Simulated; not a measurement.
# How long does r²SCAN take for BGeSiF?

BGeSiF has 4 atoms, and is taken here as neutral and with spin multiplicity 1. A run at the r²SCAN-D4/def2-SVP level (78 basis functions) took 6.3 s, on 1 thread of an Intel Xeon at 2.5 GHz (Skylake/Cascade Lake). Every run below took under ten seconds.

Neighbour distances: Ge–Si 2.28 Å, B–F 1.26 Å. No bond of normal length joins BF and GeSi, which come within 2.65 Å. Single points, computed with an electronic-structure code. Hardware for each run: 1 thread of an Intel Xeon at 2.5 GHz (Skylake/Cascade Lake).
- r²SCAN-D4 (def2-SVP, 78 functions; no search from other starts): 6.3 s; energy −2490.47502 hartree, HOMO–LUMO gap 0.18 eV
- HF (STO-3G, 37 functions): 3.6 s; energy −2459.50213 hartree

No ratio is drawn from the two times, since the runs differ in settings. A busy host probably lengthened the runs of r²SCAN-D4/def2-SVP and HF/STO-3G.

The r²SCAN-D4/def2-SVP run was launched with `dft run input.yaml --threads 1 --pin off --max-ram 2610MiB --events-out events.jsonl --progress --plain --runs-dir runs`.

Times are wall-clock times, each measured once on a host shared with other jobs, which makes it rough. The times of the program are those of a development build of December 2026. Unless noted, its times include a search for a lower state from other starts. Results belong to these settings; their convergence is not shown here.
